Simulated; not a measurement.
# The cost of calculations on EuFe2As2

The system is a crystal of composition EuFe2As2. A relaxation of cell and atoms at the r²SCAN level (5 atoms, 10×10×10 k mesh) needed 3.8 min, on 8 threads of an Intel Xeon Platinum 8488C (Sapphire Rapids).

Starting cell: 5 atoms, space group I4/mmm, edges of 6.172 Å, angles of 140.7°, 140.7° and 56.7°, 18.69 Å³ per atom. Relaxations of cell and atoms, computed with an electronic-structure code. Further output: populations. Settings: spin-polarised.

| Method | Basis | k mesh | Relaxed volume (Å³/atom) | Gap (eV) | Net moment (μB) | Wall time | Hardware | Notes |
| --- | --- | --- | --- | --- | --- | --- | --- | --- |
| PBE | PAW, 420 eV | 10×10×10 | 17.99 | none | 11.61 | 3.3 min | 4 threads, AMD EPYC 9R45 (Zen 5) |  |
| PBEsol | PAW, 420 eV | 6×6×6 | 16.00 | none | 6.84 | 38 s | 8 threads, Arm Neoverse V2 |  |
| r²SCAN | PAW, 500 eV | 10×10×10 | 18.45 | none | 12.80 | 3.8 min | 8 threads, Intel Xeon Platinum 8488C (Sapphire Rapids) | also fields on a grid |

No ratio to PBE is drawn for r²SCAN, since the runs differ in hardware and settings.

The r²SCAN run was launched with `dft run input.yaml --threads 8 --pin off --max-ram 14336MiB --backend cpu --events-out ev --progress --plain --runs-dir out`.

Each time is the wall time of a single run on a shared host, where other jobs can slow it. The program was a development build of December 2026, and later builds may differ in speed. With spin, its times can include a search for a lower state. Some runs may not have reached the lowest state. The results hold for the settings shown, and need not be converged.
